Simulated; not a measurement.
The cost of calculations on Li3Sn2

Li3Sn2 has 5 atoms, and is taken here with a charge of +1 and with spin multiplicity 1. A run at the PBE0-D4/def2-TZVP level (142 basis functions) needed 2.9 s, on 2 threads of an Arm Neoverse V2, building on an earlier run. Every run below took under ten seconds.

Neighbour distances: Sn–Sn 2.70 Å, Li–Sn 2.67 to 2.93 Å, Li–Li 3.01 Å. Single points, run with an electronic-structure code. Settings: def2-TZVP (142 functions); no search from other starts; core potential; started from an earlier run. Hardware for each run: 2 threads of an Arm Neoverse V2.

Method     Energy (hartree)  HOMO–LUMO gap (eV)  Wall time
PBE-D4     −450.98767        1.19                2.0 s
r²SCAN-D4  −451.19709        1.40                4.6 s
PBE0-D4    −451.00922        2.50                2.9 s

No ratio to PBE-D4 is drawn for r²SCAN-D4 or PBE0-D4, because of a start from an earlier run.

The PBE0-D4 run was launched with:
    dft run in.yaml --threads 2 --pin off --events-out ev --progress --plain --max-ram 4352MiB

Each time is the wall time of a single run on a host shared with other jobs, which makes it rough. The program was a development build of December 2026, and later builds may differ in speed. The results hold for the settings shown, and need not be converged.
